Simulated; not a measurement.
# C6H9FS at 3 levels of theory: results, times and hardware

C6H9FS (SMILES CC1(CF)C=CSC1) has 17 atoms, and is taken here as neutral and with spin multiplicity 1. A run at the CCSD(T)/def2-SVP level (161 basis functions) finished in 61 s, on 4 threads of an Arm Neoverse V1. Every run below took under five minutes.

Neighbour distances: C–S 1.77 to 1.85 Å, C–F 1.39 Å, C–C 1.34 to 1.55 Å, C–H 1.09 to 1.10 Å. Single points, computed with an electronic-structure code. Hardware for each run: 4 threads of an Arm Neoverse V1.
- MP2 (def2-TZVPP, 385 functions; 12 frozen orbitals): 16 s; energy −730.95866 hartree, correlation energy −1.42605 hartree
- CCSD(T) (def2-SVP, 161 functions; 12 frozen orbitals): 61 s; energy −730.26757 hartree, correlation energy −1.25335 hartree

No cost ratio is given, since the runs differ in settings.

Another geometry was used too. Neighbour distances: C–S 1.74 to 1.83 Å, C–F 1.37 Å, C–C 1.33 to 1.54 Å, C–H 1.07 to 1.10 Å. Single point, run with an electronic-structure code. Settings: def2-SVP (161 functions); no search from other starts. r²SCAN-D4 took 2.7 s on 4 threads of an Arm Neoverse V1. Result: energy −731.48473 hartree.

The CCSD(T)/def2-SVP run was launched with `dft run input.yaml --threads 4 --pin off --max-ram 7830MiB --events-out events.jsonl --progress --plain --runs-dir runs`.

Times are wall-clock times, each measured once on a host shared with other jobs, which makes it rough. The program was a development build of December 2026, and later builds may differ in speed. Unless noted, its times include a search for a lower state from other starts. The results hold for the settings shown, and need not be converged.
